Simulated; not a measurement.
C6H7BO: results and run times by method

C6H7BO (SMILES [BH2-]1[O+]=CC2=C1C=CC2) has 15 atoms, and is taken here as neutral and with spin multiplicity 3, which need not be its ground state. A run at the PBE0/def2-SVPD level (219 basis functions) took 24 s, on 2 threads of an Arm Neoverse V1. Every run below took under a minute.

Neighbour distances include: C–O 1.28 Å, B–O 1.56 Å, C–C 1.36 to 1.51 Å, B–C 1.58 Å. Single point, computed with an electronic-structure code. Settings: def2-SVPD (219 functions); unrestricted. PBE0 took 24 s on 2 threads of an Arm Neoverse V1. Result: energy −332.18581 hartree.

Another geometry was used too. Neighbour distances include: C–O 1.27 Å, B–O 1.55 Å, C–C 1.35 to 1.50 Å, B–C 1.57 Å. Single point, computed with an electronic-structure code. Settings: def2-SVP (147 functions); unrestricted; no search from other starts. r²SCAN-D4 took 11 s on 2 threads of an Arm Neoverse V1. Result: energy −332.37025 hartree.

The PBE0/def2-SVPD run was launched with:
    dft run input.yaml --threads 2 --pin off --max-ram 5220MiB --events-out events.jsonl --progress --plain --runs-dir runs

Times are wall-clock times, each measured once on a host shared with other jobs, which makes it rough. The times of the program are those of a development build of December 2026. Unless noted, its times include a search for a lower state from other starts. The results hold for the settings shown, and need not be converged.
